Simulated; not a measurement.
# The cost of calculations on CH4AlLiSn

CH4AlLiSn has 8 atoms, and is taken here as neutral and with spin multiplicity 1. A run at the r²SCAN-D4/def2-SVP level (87 basis functions) finished in 2.5 s, on 2 threads of an Arm Neoverse V2. Every run below took under ten seconds.

Neighbour distances include: Al–Sn 2.58 Å, Sn–C 2.48 Å, Li–Sn 2.79 Å, Al–C 1.95 Å. Single points, run with an electronic-structure code. Each run used 2 threads of an Arm Neoverse V2.

| Method | Basis | Energy (hartree) | Wall time | Notes |
| --- | --- | --- | --- | --- |
| r²SCAN-D4 | def2-SVP (87 functions) | −504.56075 | 2.5 s | no search from other starts; core potential |
| HF | STO-3G (50 functions) | −6249.26961 | 0.34 s |  |

No cost ratio is given, since the runs differ in settings.

The r²SCAN-D4/def2-SVP run was launched with `dft run input.yaml --threads 2 --pin off --max-ram 4350MiB --events-out events.jsonl --progress --plain --runs-dir runs`.

Times are wall-clock times, each measured once on a shared host, where other jobs can slow it. The times of the program are those of a development build of December 2026. Unless noted, its times include a search for a lower state from other starts. The results hold for the settings shown, and need not be converged.
